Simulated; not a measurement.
# Timings for C4H2FN3: r²SCAN, CCSD(T) and more

C4H2FN3 (SMILES C#Cc1n[nH]nc1F) has 10 atoms, and is taken here as neutral and with spin multiplicity 1. A run at the CCSD(T)/def2-SVP level (122 basis functions) took 53 s, on 2 threads of an Intel Xeon at 2.5 GHz (Skylake/Cascade Lake). Every run below took under a minute.

Neighbour distances include: C–F 1.31 Å, N–N 1.32 to 1.33 Å, C–N 1.32 to 1.34 Å, C–C 1.21 to 1.42 Å. Single points, run with an electronic-structure code. Each run used 2 threads of an Intel Xeon at 2.5 GHz (Skylake/Cascade Lake).
- MP2 (def2-TZVPP, 276 functions; 8 frozen orbitals): 30 s; energy −416.90705 hartree, correlation energy −1.45157 hartree
- CCSD(T) (def2-SVP, 122 functions; 8 frozen orbitals): 53 s; energy −416.20665 hartree, correlation energy −1.23891 hartree

No ratio is drawn from the two times, since the runs differ in settings.

Another geometry was used too. Neighbour distances include: C–F 1.32 Å, N–N 1.31 to 1.32 Å, C–N 1.32 to 1.33 Å, C–C 1.20 to 1.42 Å. Single point, run with an electronic-structure code. Settings: def2-SVP (122 functions); no search from other starts. r²SCAN-D4 took 4.2 s on 2 threads of an Intel Xeon at 2.5 GHz (Skylake/Cascade Lake). Result: energy −417.08155 hartree, HOMO–LUMO gap 4.76 eV.

The CCSD(T)/def2-SVP run was launched with `dft run input.yaml --threads 2 --pin off --max-ram 5220MiB --events-out events.jsonl --progress --plain --runs-dir runs`.

Times are wall-clock times, each measured once on a shared host, where other jobs can slow it. The program was a development build of December 2026, and later builds may differ in speed. Unless noted, its times include a search for a lower state from other starts. The results hold for the settings shown, and need not be converged.
